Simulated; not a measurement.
B4N3H7S: results and run times by method

B4N3H7S (SMILES BN1BNB(S)NB1) has 15 atoms, and is taken here as neutral and with spin multiplicity 1. A run at the CCSD(T)/def2-SVP level (151 basis functions) needed 2.5 min, on 2 threads of an AMD EPYC (Zen 3). Every run below took under five minutes.

Neighbour distances include: B–S 1.83 Å, B–N 1.42 to 1.45 Å, S–H 1.35 Å, N–H 1.01 Å. Single points, computed with an electronic-structure code. Hardware for each run: 2 threads of an AMD EPYC (Zen 3).

Method   Basis                       Energy (hartree)  Correlation energy (hartree)  HOMO–LUMO gap (eV)  Dipole (D)  Wall time  Notes
PBE0     def2-SVPD (223 functions)   −665.58796        –                             6.64                1.70        40 s       also forces
MP2      def2-TZVPP (357 functions)  −665.28692        −1.16765                      –                   –           48 s       12 frozen orbitals
CCSD(T)  def2-SVP (151 functions)    −664.73109        −1.04126                      –                   –           2.5 min    12 frozen orbitals

No ratio to PBE0/def2-SVPD is drawn for MP2/def2-TZVPP or CCSD(T)/def2-SVP, since the runs differ in settings.

Another geometry was used too. Neighbour distances include: B–S 1.82 Å, B–N 1.41 to 1.44 Å, S–H 1.33 Å, N–H 1.01 Å. Single point, computed with an electronic-structure code. Settings: def2-SVP (151 functions); no search from other starts. r²SCAN-D4 took 9.6 s on 2 threads of an AMD EPYC (Zen 3). Result: energy −665.84708 hartree, HOMO–LUMO gap 5.12 eV.

The CCSD(T)/def2-SVP run was launched with:
    dft run input.yaml --threads 2 --pin off --max-ram 5220MiB --events-out events.jsonl --progress --plain --runs-dir runs

Each time is the wall time of a single run on a host shared with other jobs, which makes it rough. The times of the program are those of a development build of December 2026. Unless noted, its times include a search for a lower state from other starts. The results hold for the settings shown, and need not be converged.
